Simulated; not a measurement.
# C6H10 at 3 levels of theory: results, times and hardware

C6H10 (SMILES CC1CC=CC1) has 16 atoms, and is taken here as neutral and with spin multiplicity 3, which need not be its ground state. A run at the B97M-V/aug-pcseg-2 level (506 basis functions) needed 9.5 s, on one NVIDIA H100 GPU and 2 threads of an AMD EPYC 7R13 (Zen 3). Every run below took under a minute.

Neighbour distances: C–C 1.33 to 1.54 Å, C–H 1.08 to 1.10 Å. Single points, run with an electronic-structure code. Settings: unrestricted. Each run used 1 thread of an Arm Neoverse V2.
- HF (3-21G, 74 functions): 2.1 s; energy −231.59083 hartree
- B3LYP (6-31G*, 110 functions): 21 s; energy −234.48025 hartree

No ratio is drawn from the two times, since the runs differ in settings.

Neighbour distances: C–C 1.33 to 1.54 Å, C–H 1.08 to 1.10 Å. Single point, run with an electronic-structure code. Settings: aug-pcseg-2 (506 functions); restricted open-shell. B97M-V took 9.5 s on one NVIDIA H100 GPU and 2 threads of an AMD EPYC 7R13 (Zen 3). Result: energy −234.56442 hartree.

The B97M-V/aug-pcseg-2 run was launched with `dft run in.yaml --threads 2 --pin off --events-out ev --progress --plain --max-ram 31744MiB --backend cuda --devices 0, --max-vram 18GiB`.

Times are wall-clock times, each measured once on a host shared with other jobs, which makes it rough. Other jobs may have used the GPU too. The program was a development build of December 2026, and later builds may differ in speed. Unless noted, its times include a search for a lower state from other starts. The results hold for the settings shown, and need not be converged.
